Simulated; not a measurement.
How long does B97 take for C3H8OSi?

C3H8OSi has 13 atoms, and is taken here with a charge of +1 and with spin multiplicity 2. A run at the B97/pcseg-2 level (266 basis functions) took 50 s, on 4 threads of an Arm Neoverse V1. Every run below took under a minute.

Neighbour distances include: Si–C 1.86 Å, C–O 1.41 Å, C–C 1.33 to 1.49 Å, Si–H 1.49 Å. Single point with forces, computed with an electronic-structure code. Settings: def2-mTZVPP (148 functions); restricted open-shell; density fitting. LC-ωPBE took 8.5 s on 4 threads of an Arm Neoverse V1. Result: energy −483.29726 hartree.

Another geometry was used too. Neighbour distances include: Si–C 1.85 Å, C–O 1.48 Å, C–C 1.32 to 1.51 Å, Si–H 1.49 to 1.54 Å. The geometry need not be a minimum. Single point, run with an electronic-structure code. Settings: pcseg-2 (266 functions); restricted open-shell. B97 took 50 s on 4 threads of an Arm Neoverse V1. Result: energy −483.43171 hartree.

The B97/pcseg-2 run was launched with:
    dft run in.yaml --threads 4 --pin off --events-out ev --progress --plain --max-ram 10444MiB

Each time is the wall time of a single run on a shared host, where other jobs can slow it. The times of the program are those of a development build of December 2026. Unless noted, its times include a search for a lower state from other starts. The results hold for the settings shown, and need not be converged.
